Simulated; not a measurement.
# C2H4SSi: results and run times by method

C2H4SSi (SMILES [SiH2]=CC=S) has 8 atoms, and is taken here as neutral and with spin multiplicity 1. A run at the CCSD(T)/def2-TZVPP level (202 basis functions) needed 46 s, on 2 threads of an Intel Xeon Platinum 8223CL. Every run below took under a minute.

Neighbour distances include: C–S 1.64 Å, Si–C 1.73 Å, C–C 1.42 Å, Si–H 1.47 to 1.48 Å. Single points, computed with an electronic-structure code. Settings: def2-TZVPP (202 functions). Hardware for each run: 2 threads of an Intel Xeon Platinum 8223CL.

| Method | Energy (hartree) | Correlation energy (hartree) | HOMO–LUMO gap (eV) | Wall time | Notes |
| --- | --- | --- | --- | --- | --- |
| PBE-D4 | −765.86389 | – | – | 2.4 s |  |
| r²SCAN-D4 | −766.17889 | – | – | 4.2 s |  |
| B3LYP-D4 | −766.33503 | – | – | 3.5 s |  |
| PBE0-D4 | −765.92469 | – | 3.14 | 3.7 s |  |
| ωB97M-V | −766.19516 | – | – | 9.5 s |  |
| CCSD(T) | −765.18217 | −0.68435 | – | 46 s | 12 frozen orbitals |

On like hardware and at like settings, r²SCAN-D4 took about 1.7 times as long as PBE-D4, ωB97M-V about 4.0 times and CCSD(T) about 19 times.

The CCSD(T) run was launched with `dft run in.yaml --threads 2 --pin off --events-out ev --progress --plain --max-ram 4352MiB`.

Each time is the wall time of a single run on a host shared with other jobs, which makes it rough. The program was a development build of December 2026, and later builds may differ in speed. Unless noted, its times include a search for a lower state from other starts. The results hold for the settings shown, and need not be converged.
